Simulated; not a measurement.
# The cost of calculations on C2HAlB

C2HAlB has 5 atoms, and is taken here with a charge of −1 and with spin multiplicity 3, which need not be its ground state. A run at the r²SCAN-D4/def2-SVPD level (92 basis functions) finished in 2.4 s, on 1 thread of an Intel Xeon 6975P-C (Granite Rapids). Every run below took under ten seconds.

Neighbour distances include: Al–C 2.24 Å, Al–B 1.99 Å, C–C 1.27 Å, B–C 1.51 Å. Single points, computed with an electronic-structure code. Settings: unrestricted. Each one ran with 1 thread of an Intel Xeon 6975P-C (Granite Rapids).
- r²SCAN-D4 (def2-SVPD, 92 functions; no search from other starts): 2.4 s; energy −343.72557 hartree
- HF (STO-3G, 25 functions): 0.14 s; energy −338.37666 hartree

No cost ratio is given, since the runs differ in settings. ⟨S²⟩ of the unrestricted determinant reaches 2.27, against 2.00 for a pure spin state.

The r²SCAN-D4/def2-SVPD run was launched with `dft run input.yaml --threads 1 --pin off --max-ram 2610MiB --events-out events.jsonl --progress --plain --runs-dir runs`.

Each time is the wall time of a single run on a host shared with other jobs, which makes it rough. The program was a development build of December 2026, and later builds may differ in speed. Unless noted, its times include a search for a lower state from other starts. The results hold for the settings shown, and need not be converged.
